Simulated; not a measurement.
# Timings for SiN4H6: HF and r²SCAN

SiN4H6 (SMILES NN=[Si](N)N) has 11 atoms, and is taken here as neutral and with spin multiplicity 1. A run at the r²SCAN-D4/def2-SVP level (104 basis functions) took 3.6 s, on 1 thread of an Arm Neoverse V2. Every run below took under ten seconds.

Neighbour distances: Si–N 1.62 to 1.72 Å, N–N 1.43 Å, N–H 1.01 to 1.02 Å. Single points, computed with an electronic-structure code. Hardware for each run: 1 thread of an Arm Neoverse V2.
- r²SCAN-D4 (def2-SVP, 104 functions; no search from other starts): 3.6 s; energy −511.68563 hartree, HOMO–LUMO gap 3.59 eV
- HF (STO-3G, 35 functions): 0.22 s; energy −503.96810 hartree

No ratio is drawn from the two times, since the runs differ in settings.

The r²SCAN-D4/def2-SVP run was launched with `dft run input.yaml --threads 1 --pin off --max-ram 2610MiB --events-out events.jsonl --progress --plain --runs-dir runs`.

Times are wall-clock times, each measured once on a shared host, where other jobs can slow it. The times of the program are those of a development build of December 2026. Unless noted, its times include a search for a lower state from other starts. The results hold for the settings shown, and need not be converged.
